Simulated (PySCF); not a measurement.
C2H10BGeNO2 at 2 levels of theory: results, times and hardware

C2H10BGeNO2 (SMILES C[N]([GeH3])CB(O)O) has 17 atoms, and is taken here as neutral and with spin multiplicity 1. A TDDFT calculation at the PBE0/def2-SVPD level (244 basis functions) took 52 s in PySCF, on 1 thread of an Arm Neoverse V2. Every run below took under a minute.

Neighbour distances include: Ge–N 1.82 Å, C–N 1.45 Å, B–O 1.35 to 1.36 Å, B–C 1.59 Å. TDDFT calculations with polarisability, run with PySCF 2.14.0 (with in-house routines). Settings: def2-SVPD (244 functions); density fitting. Each run used 1 thread of an Arm Neoverse V2.

Method     Lowest singlet excitation (eV)  HOMO–LUMO gap (eV)  Wall time  Notes
BHandHLYP  5.54                            7.43                39 s       3 singlets; Tamm–Dancoff
PBE0       4.82                            5.75                52 s       6 singlets and 2 triplets

No cost ratio is given, since the runs differ in settings.

Each time is the wall time of a single run on a host shared with other jobs, which makes it rough. The results hold for the settings shown, and need not be converged.
